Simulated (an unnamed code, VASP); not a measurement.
# Cs2Cl3: PBE and r²SCAN

The system is a crystal of composition Cs2Cl3. A relaxation of cell and atoms at the r²SCAN level (5 atoms, 6×6×2 k mesh) needed 36 s in the unnamed code, on 1 thread of an Intel Xeon 6975P-C (Granite Rapids).

Starting cell: 5 atoms, space group P-3m1, edges of 4.965, 4.965 and 7.724 Å, angles of 90°, 90° and 120°, 32.97 Å³ per atom. Relaxation of cell and atoms, computed with the unnamed code. Settings: plane waves to 500 eV with PAW; a 6×6×2 k mesh; no spin polarisation. r²SCAN took 36 s on 1 thread of an Intel Xeon 6975P-C (Granite Rapids). Result: relaxed volume 41.56 Å³/atom, no gap.

Starting cell: 5 atoms, space group P-3m1, edges of 5.992, 5.992 and 7.052 Å, angles of 90°, 90° and 120°, 43.85 Å³ per atom. Relaxation of cell and atoms, run with VASP 6.6.1. Settings: plane waves to 600 eV with PAW (Cl, Cs_sv); a 6×6×6 k mesh; no spin polarisation; PBE. Result: relaxed volume 44.37 Å³/atom, no gap.

The r²SCAN run was launched with `dft run input.yaml --threads 1 --pin off --max-ram 2560MiB --backend cpu --events-out ev --progress --plain --runs-dir out`.

Each time is the wall time of a single run on a shared host, where other jobs can slow it. The times of the unnamed code are those of a development build of December 2026. The results hold for the settings shown, and need not be converged.
